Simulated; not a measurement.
# LiGaBr4: results and run times by method

The system is a crystal of composition LiGaBr4. A run at the r²SCAN level (6 atoms, 4×8×4 k mesh) needed 35 s, on 1 thread of an Arm Neoverse V1. Every run below took under five minutes.

Cell: 6 atoms, space group P2/m, edges of 6.622, 3.838 and 7.136 Å, angles of 90°, 91.2° and 90°, 30.22 Å³ per atom. Single points with forces and stress, run with an electronic-structure code. Settings: a 4×8×4 k mesh; no spin polarisation. Each run used 1 thread of an Arm Neoverse V1.

| Method | Basis | Gap (eV) | Pressure (GPa) | Largest force (eV/Å) | Wall time | Notes |
| --- | --- | --- | --- | --- | --- | --- |
| PBE | PAW, 420 eV | 2.03 | 0.0 | 0.003 | 2.1 min | also bands on a path, DOS, Bader charges and populations |
| r²SCAN | PAW, 500 eV | 2.48 | −1.1 | 0.200 | 35 s |  |

No cost ratio is given, since the runs differ in settings.

The r²SCAN run was launched with `dft run input.yaml --threads 1 --pin off --max-ram 2560MiB --backend cpu --events-out ev --progress --plain --runs-dir out`.

Times are wall-clock times, each measured once on a shared host, where other jobs can slow it. The program was a development build of December 2026, and later builds may differ in speed. Gaps are read on the k mesh, which can miss the band edges. Results belong to these settings; their convergence is not shown here.
